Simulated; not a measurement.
# C3H6GaNO at 3 levels of theory: results, times and hardware

C3H6GaNO (SMILES [CH3][Ga]([OH])[CH2]C#N) has 12 atoms, and is taken here as neutral and with spin multiplicity 1. A run at the CCSD(T)/def2-SVP level (132 basis functions) finished in 24 s, on 2 threads of an Intel Xeon Platinum 8375C (Ice Lake). Every run below took under a minute.

Neighbour distances include: Ga–O 1.79 Å, Ga–C 1.96 to 2.02 Å, C–N 1.16 Å, C–C 1.45 Å. Single points, computed with an electronic-structure code. Each one ran with 2 threads of an Intel Xeon Platinum 8375C (Ice Lake).

| Method | Basis | Energy (hartree) | Correlation energy (hartree) | Wall time | Notes |
| --- | --- | --- | --- | --- | --- |
| MP2 | def2-TZVPP (287 functions) | −2170.95105 | −1.15744 | 8.7 s | 14 frozen orbitals |
| CCSD(T) | def2-SVP (132 functions) | −2170.27786 | −1.02566 | 24 s | 14 frozen orbitals |

No cost ratio is given, since the runs differ in settings.

Another geometry was used too. Neighbour distances include: Ga–O 1.72 Å, Ga–C 2.03 to 2.10 Å, C–N 1.15 Å, C–C 1.42 Å. Single point, computed with an electronic-structure code. Settings: def2-SVP (132 functions); no search from other starts. r²SCAN-D4 took 2.0 s on 2 threads of an Intel Xeon Platinum 8375C (Ice Lake). Result: energy −2172.19303 hartree, HOMO–LUMO gap 5.48 eV.

The CCSD(T)/def2-SVP run was launched with `dft run input.yaml --threads 2 --pin off --max-ram 5220MiB --events-out events.jsonl --progress --plain --runs-dir runs`.

Times are wall-clock times, each measured once on a shared host, where other jobs can slow it. The program was a development build of December 2026, and later builds may differ in speed. Unless noted, its times include a search for a lower state from other starts. The results hold for the settings shown, and need not be converged.
